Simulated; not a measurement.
# AlBH4SeO at 11 levels of theory: results, times and hardware

AlBH4SeO (SMILES [OH][AlH][BH][SeH]) has 8 atoms, and is taken here as neutral and with spin multiplicity 1. A run at the CCSD(T)/def2-TZVPP level (208 basis functions) needed 85 s, on 2 threads of an AMD EPYC 9B14. Every run below took under five minutes.

Neighbour distances include: B–Se 1.90 Å, Al–O 1.71 Å, Al–B 2.11 Å, Se–H 1.47 Å. Single points, computed with an electronic-structure code. Each run used 2 threads of an AMD EPYC 9B14.

| Method | Basis | Energy (hartree) | Correlation energy (hartree) | HOMO–LUMO gap (eV) | Dipole (D) | Wall time | Notes |
| --- | --- | --- | --- | --- | --- | --- | --- |
| BLYP-D4 | def2-TZVPP (208 functions) | −2746.59041 | – | 3.13 | – | 1.9 s |  |
| revPBE-D4 | def2-TZVPP (208 functions) | −2746.29661 | – | 3.11 | – | 1.9 s |  |
| B97M-V | def2-TZVPP (208 functions) | −2746.06006 | – | 3.46 | – | 7.5 s |  |
| r²SCAN-D4 | def2-TZVPP (208 functions) | −2746.47374 | – | 3.48 | 1.15 | 4.7 s | also forces |
| HSE06-D4 | def2-TZVPP (208 functions) | −2746.04368 | – | 4.25 | – | 3.5 s |  |
| PBE0-D4 | def2-TZVPP (208 functions) | −2746.05253 | – | 5.02 | – | 3.0 s |  |
| ωB97X-V | def2-TZVPP (208 functions) | −2746.27250 | – | 9.33 | – | 7.5 s |  |
| B2PLYP | def2-TZVPP (208 functions) | −2745.99554 | – | – | – | 5.5 s | 16 frozen orbitals |
| MP2 | def2-QZVPP (393 functions) | −2744.83572 | −1.03170 | – | – | 17 s | 16 frozen orbitals |
| RPA@PBE | def2-TZVPP (208 functions) | −2744.82182 | −1.13255 | – | – | 6.0 s | 16 frozen orbitals |
| CCSD(T) | def2-TZVPP (208 functions) | −2744.49911 | −0.75423 | – | – | 85 s | 16 frozen orbitals |

On like hardware and at like settings, B2PLYP/def2-TZVPP took about 2.8 times as long as BLYP-D4/def2-TZVPP, RPA@PBE/def2-TZVPP about 3.1 times and CCSD(T)/def2-TZVPP about 43 times. No ratio to BLYP-D4/def2-TZVPP is drawn for r²SCAN-D4/def2-TZVPP or MP2/def2-QZVPP, since the runs differ in settings.

The CCSD(T)/def2-TZVPP run was launched with `dft run in.yaml --threads 2 --pin off --events-out ev --progress --plain --max-ram 4352MiB`.

Each time is the wall time of a single run on a shared host, where other jobs can slow it. The times of the program are those of a development build of December 2026. Unless noted, its times include a search for a lower state from other starts. The results hold for the settings shown, and need not be converged.
